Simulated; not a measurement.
# The cost of calculations on CH3BrFGaO

CH3BrFGaO (SMILES [OH][Ga]([F])[CH2]Br) has 8 atoms, and is taken here as neutral and with spin multiplicity 3, which need not be its ground state. A run at the PBE-QIDH/cc-pVTZ level (218 basis functions) needed 72 s, on 4 threads of an Arm Neoverse V1. Every run below took under five minutes.

Neighbour distances include: C–Br 1.94 Å, Ga–F 1.75 Å, Ga–O 1.77 Å, Ga–C 1.96 Å. Single point with forces, run with an electronic-structure code. Settings: cc-pVTZ (218 functions); unrestricted. PBE-QIDH (21 frozen orbitals) took 72 s on 4 threads of an Arm Neoverse V1. Result: energy −4712.55699 hartree.

Another geometry was used too. Neighbour distances include: C–Br 1.92 Å, Ga–F 1.62 Å, Ga–O 1.76 Å, Ga–C 2.11 Å. The geometry need not be a minimum. Single point with forces, run with an electronic-structure code. Settings: aug-cc-pVTZ (325 functions); unrestricted. BHLYP-D3(BJ)-ATM took 75 s on 4 threads of an Arm Neoverse V1. Result: energy −4713.90125 hartree, dipole 3.57 D.

The PBE-QIDH/cc-pVTZ run was launched with `dft run in.yaml --threads 4 --pin off --events-out ev --progress --plain --max-ram 10444MiB`.

Times are wall-clock times, each measured once on a shared host, where other jobs can slow it. The times of the program are those of a development build of December 2026. Unless noted, its times include a search for a lower state from other starts. Results belong to these settings; their convergence is not shown here.
